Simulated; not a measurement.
# Timings for LiAuF6: PBEsol and r²SCAN

The system is a crystal of composition LiAuF6. A relaxation of cell and atoms at the r²SCAN+rVV10 level (8 atoms, 6×6×6 k mesh) finished in 53 s, on 4 threads of an Arm Neoverse V2. Every run below took under five minutes.

Starting cell: 8 atoms, space group R-3m, edges of 5.780 Å, angles of 110.3°, 17.99 Å³ per atom. Relaxation of cell and atoms, run with an electronic-structure code. Settings: plane waves to 500 eV with PAW; a 6×6×6 k mesh; no spin polarisation. r²SCAN+rVV10 took 53 s on 4 threads of an Arm Neoverse V2. Result: relaxed volume 15.36 Å³/atom, gap 2.80 eV.

Starting cell: 8 atoms, space group P1, edges of 5.782, 5.930 and 5.735 Å, angles of 110.4°, 109.7° and 110.4°, 18.40 Å³ per atom. Relaxation of cell and atoms, computed with an electronic-structure code. Settings: plane waves to 420 eV with PAW; a 4×4×4 k mesh; no spin polarisation. PBEsol took 2.0 min on 4 threads of an Arm Neoverse V2. Result: relaxed volume 16.95 Å³/atom, gap 2.54 eV.

The r²SCAN+rVV10 run was launched with `dft run input.yaml --threads 4 --pin off --max-ram 4608MiB --backend cpu --events-out ev --progress --plain --runs-dir out`.

Each time is the wall time of a single run on a host shared with other jobs, which makes it rough. The times of the program are those of a development build of December 2026. Gaps are read on the k mesh, which can miss the band edges. Results belong to these settings; their convergence is not shown here.
